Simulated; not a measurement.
# Timings for NH3O: HF and r²SCAN

NH3O has 5 atoms, and is taken here as neutral and with spin multiplicity 1. A run at the r²SCAN-D4/def2-SVP level (43 basis functions) took 0.83 s, on 1 thread of an Arm Neoverse V2. Every run below took under ten seconds.

Neighbour distances: N–O 1.23 Å, O–H 0.97 Å. No bond of normal length joins NHO, H and H, which come within 1.57 Å. Single points, run with an electronic-structure code. Each one ran with 1 thread of an Arm Neoverse V2.
- r²SCAN-D4 (def2-SVP, 43 functions; no search from other starts): 0.83 s; energy −131.20025 hartree
- HF (STO-3G, 13 functions): 0.08 s; energy −128.67122 hartree

No cost ratio is given, since the runs differ in settings.

The r²SCAN-D4/def2-SVP run was launched with `dft run input.yaml --threads 1 --pin off --max-ram 2610MiB --events-out events.jsonl --progress --plain --runs-dir runs`.

Each time is the wall time of a single run on a shared host, where other jobs can slow it. The program was a development build of December 2026, and later builds may differ in speed. Unless noted, its times include a search for a lower state from other starts. The results hold for the settings shown, and need not be converged.
